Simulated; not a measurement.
# How long does r²SCAN take for BSi2H3O2?

BSi2H3O2 has 8 atoms, and is taken here as neutral and with spin multiplicity 1. A run at the r²SCAN-D4/def2-SVP level (93 basis functions) needed 1.5 s, on 1 thread of an Intel Xeon 6975P-C (Granite Rapids). Every run below took under ten seconds.

Neighbour distances include: Si–Si 2.63 Å, Si–O 1.51 to 1.81 Å, B–Si 1.99 to 2.00 Å, Si–H 1.47 Å. Single points, run with an electronic-structure code. Each run used 1 thread of an Intel Xeon 6975P-C (Granite Rapids).

| Method | Basis | Energy (hartree) | HOMO–LUMO gap (eV) | Wall time | Notes |
| --- | --- | --- | --- | --- | --- |
| r²SCAN-D4 | def2-SVP (93 functions) | −755.63944 | 3.19 | 1.5 s | no search from other starts |
| HF | STO-3G (36 functions) | −744.93847 | – | 0.18 s |  |

No ratio is drawn from the two times, since the runs differ in settings.

The r²SCAN-D4/def2-SVP run was launched with `dft run input.yaml --threads 1 --pin off --max-ram 2610MiB --events-out events.jsonl --progress --plain --runs-dir runs`.

Each time is the wall time of a single run on a host shared with other jobs, which makes it rough. The times of the program are those of a development build of December 2026. Unless noted, its times include a search for a lower state from other starts. The results hold for the settings shown, and need not be converged.
